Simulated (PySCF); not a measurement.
# How long does B3LYP take for C8H6N2?

C8H6N2 (SMILES c1ccc2ncncc2c1) has 16 atoms, and is taken here as neutral and with spin multiplicity 1. An NMR calculation at the B3LYP/pcSseg-1 level (200 basis functions) needed 60 s in PySCF, on 1 thread of an Intel Xeon at 2.3 GHz. Every run below took under five minutes.

Neighbour distances: C–N 1.30 to 1.35 Å, C–C 1.37 to 1.42 Å, C–H 1.08 Å. NMR calculations, computed with PySCF 2.14.0 (with in-house routines). Settings: pcSseg-1 (200 functions); density fitting. Each run used 1 thread of an Intel Xeon at 2.3 GHz.

| Method | Mean C shielding (ppm) | Mean H shielding (ppm) | HOMO–LUMO gap (eV) | Wall time |
| --- | --- | --- | --- | --- |
| PBE | 40.6 | 22.98 | 2.92 | 1.7 min |
| B3LYP | 37.1 | 23.22 | 4.93 | 60 s |
| PBE0 | 42.7 | 22.96 | 5.31 | 51 s |

No ratio to PBE is drawn for B3LYP or PBE0, because of possibly different loads on the hosts. A busy host probably lengthened the runs of PBE and B3LYP.

Times are wall-clock times, each measured once on a shared host, where other jobs can slow it. The results hold for the settings shown, and need not be converged.
